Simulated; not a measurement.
# C3H6BNOSi at 3 levels of theory: results, times and hardware

C3H6BNOSi (SMILES Bc1ncc([SiH3])o1) has 13 atoms, and is taken here as neutral and with spin multiplicity 1. A run at the CCSD(T)/def2-SVP level (132 basis functions) finished in 12 s, on 2 threads of an Intel Xeon 6975P-C (Granite Rapids).

Neighbour distances include: Si–C 1.88 Å, C–O 1.35 to 1.38 Å, C–N 1.32 to 1.36 Å, C–C 1.39 Å. Single points, run with an electronic-structure code. Each one ran with 2 threads of an Intel Xeon 6975P-C (Granite Rapids).
- MP2 (def2-TZVPP, 312 functions; 11 frozen orbitals): 9.6 s; energy −561.22069 hartree, correlation energy −1.12101 hartree
- CCSD(T) (def2-SVP, 132 functions; 11 frozen orbitals): 12 s; energy −560.68449 hartree, correlation energy −0.99745 hartree

No ratio is drawn from the two times, since the runs differ in settings.

Another geometry was used too. Neighbour distances include: Si–C 1.87 Å, C–O 1.34 to 1.36 Å, C–N 1.32 to 1.34 Å, C–C 1.38 Å. Single point, computed with an electronic-structure code. Settings: def2-SVP (132 functions); no search from other starts. r²SCAN-D4 took 1.4 s on 2 threads of an Intel Xeon 6975P-C (Granite Rapids). Result: energy −561.73086 hartree, HOMO–LUMO gap 3.72 eV.

The CCSD(T)/def2-SVP run was launched with `dft run input.yaml --threads 2 --pin off --max-ram 5220MiB --events-out events.jsonl --progress --plain --runs-dir runs`.

Times are wall-clock times, each measured once on a shared host, where other jobs can slow it. The program was a development build of December 2026, and later builds may differ in speed. Unless noted, its times include a search for a lower state from other starts. Results belong to these settings; their convergence is not shown here.
